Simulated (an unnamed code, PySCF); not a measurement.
# C2H9BrSi2 at 3 levels of theory: results, times and hardware

C2H9BrSi2 (SMILES C[SiH](C)[SiH2]Br) has 14 atoms, and is taken here as neutral and with spin multiplicity 1.

Neighbour distances include: Si–Br 2.24 Å, Si–Si 2.32 Å, Si–C 1.90 Å, Si–H 1.46 to 1.48 Å. Single points, run with the unnamed code. Hardware for each run: 2 threads of an Intel Xeon at 2.5 GHz (Skylake/Cascade Lake).

| Method | Basis | Energy (hartree) | Wall time | Notes |
| --- | --- | --- | --- | --- |
| r²SCAN-D4 | def2-SVP (141 functions) | −3234.16528 | 11 s | no search from other starts |
| HF | STO-3G (55 functions) | −3196.02857 | 1.9 s |  |

No ratio is drawn from the two times, since the runs differ in settings.

Another geometry was used too. Neighbour distances include: Si–Br 2.24 Å, Si–Si 2.32 Å, Si–C 1.90 Å, Si–H 1.46 to 1.47 Å. NMR calculation with field gradients and fields on a grid, computed with PySCF 2.14.0 (with in-house routines). Settings: pcSseg-1 (168 functions); density fitting; PBE0. Result: mean C shielding 191.0 ppm, mean H shielding 29.88 ppm, HOMO–LUMO gap 6.90 eV.

The r²SCAN-D4/def2-SVP run was launched with `dft run input.yaml --threads 2 --pin off --max-ram 4350MiB --events-out events.jsonl --progress --plain --runs-dir runs`.

Each time is the wall time of a single run on a host shared with other jobs, which makes it rough. The times of the unnamed code are those of a development build of December 2026. Unless noted, its times include a search for a lower state from other starts. The results hold for the settings shown, and need not be converged.
